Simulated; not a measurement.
What PBEsol and B2GP-PLYP cost for GeHSCl2

GeHSCl2 has 5 atoms, and is taken here with a charge of −1 and with spin multiplicity 1. A run at the B2GP-PLYP/def2-mTZVP level (105 basis functions) finished in 14 s, on 4 threads of an Arm Neoverse V1.

Neighbour distances: Ge–Cl 2.15 to 2.17 Å, Ge–S 2.23 Å, S–H 1.35 Å. Single points, run with an electronic-structure code. Each run used 4 threads of an Arm Neoverse V1.

Method     Basis                       Energy (hartree)  Wall time  Notes
PBEsol     pcseg-2 (159 functions)     −3392.12941       0.96 s     no search from other starts
B2GP-PLYP  def2-mTZVP (105 functions)  −3395.28192       14 s       24 frozen orbitals; also forces

No ratio is drawn from the two times, since the runs differ in settings.

The B2GP-PLYP/def2-mTZVP run was launched with:
    dft run in.yaml --threads 4 --pin off --events-out ev --progress --plain --max-ram 10444MiB

Times are wall-clock times, each measured once on a shared host, where other jobs can slow it. The program was a development build of December 2026, and later builds may differ in speed. Unless noted, its times include a search for a lower state from other starts. Results belong to these settings; their convergence is not shown here.
